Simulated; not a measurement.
# HgTl4Br6: results and run times by method

The system is a periodic cell of composition HgTl4Br6. A run at the PBE0 level (22 atoms, 2×2×2 k mesh) took 1.7 min, on 6 threads of an AMD EPYC 9R45 (Zen 5).

Starting cell: 22 atoms, space group P4/mnc, edges of 8.978, 8.978 and 8.812 Å, angles of 90°, 32.29 Å³ per atom. Relaxations of cell and atoms, computed with an electronic-structure code. Settings: a 4×4×4 k mesh; no spin polarisation.

| Method | Basis | Relaxed volume (Å³/atom) | Gap (eV) | Wall time | Hardware |
| --- | --- | --- | --- | --- | --- |
| PBE | PAW, 420 eV | 34.53 | 1.85 | 18 min | 1 thread, Intel Xeon at 2.5 GHz (Skylake/Cascade Lake) |
| r²SCAN | PAW (an earlier set), 500 eV | 32.53 | 2.09 | 58 s | 6 threads, AMD EPYC 9R45 (Zen 5) |

No cost ratio is given, since the runs differ in hardware and settings.

Another cell: 22 atoms, space group P4/mnc, edges of 8.970, 8.970 and 8.895 Å, angles of 90°, 32.53 Å³ per atom. Single point with forces, stress, DOS, Bader charges, populations and fields on a grid, run with an electronic-structure code. Settings: plane waves to 420 eV with PAW (an earlier set); a 2×2×2 k mesh; no spin polarisation. PBE0 took 1.7 min on 6 threads of an AMD EPYC 9R45 (Zen 5). Result: gap 3.37 eV, pressure 0.4 GPa, largest force 0.154 eV/Å.

The PBE0 run was launched with `dft run input.yaml --threads 6 --pin off --max-ram 14336MiB --backend cpu --events-out ev --progress --plain --runs-dir out`.

Times are wall-clock times, each measured once on a host shared with other jobs, which makes it rough. The times of the program are those of a development build of December 2026. Gaps are read on the k mesh, which can miss the band edges. Results belong to these settings; their convergence is not shown here.
